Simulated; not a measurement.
# GeNHOBrF: results and run times by method

GeNHOBrF (SMILES F.[Br][Ge]1=[N][O]1) has 6 atoms, and is taken here as neutral and with spin multiplicity 1. A run at the r²SCAN-D4/def2-SVP level (111 basis functions) finished in 2.5 s, on 2 threads of an Arm Neoverse V1.

Neighbour distances include: Ge–Br 2.40 Å, Ge–O 2.18 Å, Ge–N 2.01 Å, N–O 1.24 Å. No bond of normal length joins GeNOBr and HF, which come within 2.78 Å. Single points, computed with an electronic-structure code. Hardware for each run: 2 threads of an Arm Neoverse V1.
- r²SCAN-D4 (def2-SVP, 111 functions; no search from other starts): 2.5 s; energy −4880.64799 hartree
- HF (STO-3G, 52 functions): 0.44 s; energy −4822.51842 hartree

No cost ratio is given, since the runs differ in settings.

The r²SCAN-D4/def2-SVP run was launched with `dft run input.yaml --threads 2 --pin off --max-ram 4350MiB --events-out events.jsonl --progress --plain --runs-dir runs`.

Times are wall-clock times, each measured once on a host shared with other jobs, which makes it rough. The program was a development build of December 2026, and later builds may differ in speed. Unless noted, its times include a search for a lower state from other starts. Results belong to these settings; their convergence is not shown here.
